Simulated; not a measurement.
# HgO: results and run times by method

The system is a periodic cell of composition HgO. A run at the HSE06 level (2 atoms, 6×6×6 k mesh) took 23 s, on 4 threads of an Arm Neoverse N1.

Cell: 2 atoms, edges of 3.436 Å, angles of 121°, 88.4° and 121°, 14.13 Å³ per atom. Single points, run with an electronic-structure code. Settings: no spin polarisation. Each one ran with 4 threads of an Arm Neoverse N1.

| Method | Basis | k mesh | Gap (eV) | Pressure (GPa) | Wall time | Notes |
| --- | --- | --- | --- | --- | --- | --- |
| PBE | PAW, 420 eV | 8×8×8 | none | – | 2.2 min | also fields on a grid and optical spectra |
| r²SCAN | PAW, 500 eV | 8×8×8 | none | – | 3.0 min | also optical spectra |
| HSE06 | PAW, 420 eV | 6×6×6 | none | 1.1 | 23 s | also forces and stress |

No ratio to PBE is drawn for r²SCAN or HSE06, since the runs differ in settings.

Starting cell: 2 atoms, space group I4/mmm, edges of 3.699 Å, angles of 125.6°, 80.5° and 125.6°, 16.13 Å³ per atom. Relaxations at fixed volume, run with an electronic-structure code. Settings: a 10×10×10 k mesh; no spin polarisation. Hardware for each run: 4 threads of an Arm Neoverse V1.

| Method | Basis | Gap (eV) | Wall time |
| --- | --- | --- | --- |
| BLYP-D3(BJ) | PAW, 420 eV | none | 8.5 s |
| r²SCAN | PAW, 500 eV | none | 18 s |

No ratio is drawn from the two times, since the runs differ in settings.

The HSE06 run was launched with `dft run input.yaml --threads 4 --pin off --max-ram 3686MiB --backend cpu --events-out ev --progress --plain --runs-dir out`.

Each time is the wall time of a single run on a host shared with other jobs, which makes it rough. The program was a development build of December 2026, and later builds may differ in speed. Results belong to these settings; their convergence is not shown here.
